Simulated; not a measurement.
Timings for LiGeNHOCl: HF and r²SCAN

LiGeNHOCl has 6 atoms, and is taken here as neutral and with spin multiplicity 1. A run at the r²SCAN-D4/def2-SVP level (92 basis functions) took 3.6 s, on 1 thread of an Arm Neoverse V1.

Neighbour distances include: Ge–O 1.75 Å, Ge–N 1.83 Å, Li–Cl 2.00 Å, N–O 1.51 Å. Single points, run with an electronic-structure code. Hardware for each run: 1 thread of an Arm Neoverse V1.

Method     Basis                    Energy (hartree)  Wall time  Notes
r²SCAN-D4  def2-SVP (92 functions)  −2674.70606       3.6 s      no search from other starts
HF         STO-3G (43 functions)    −2641.93984       0.38 s

No ratio is drawn from the two times, since the runs differ in settings.

The r²SCAN-D4/def2-SVP run was launched with:
    dft run input.yaml --threads 1 --pin off --max-ram 2610MiB --events-out events.jsonl --progress --plain --runs-dir runs

Times are wall-clock times, each measured once on a host shared with other jobs, which makes it rough. The times of the program are those of a development build of December 2026. Unless noted, its times include a search for a lower state from other starts. Results belong to these settings; their convergence is not shown here.
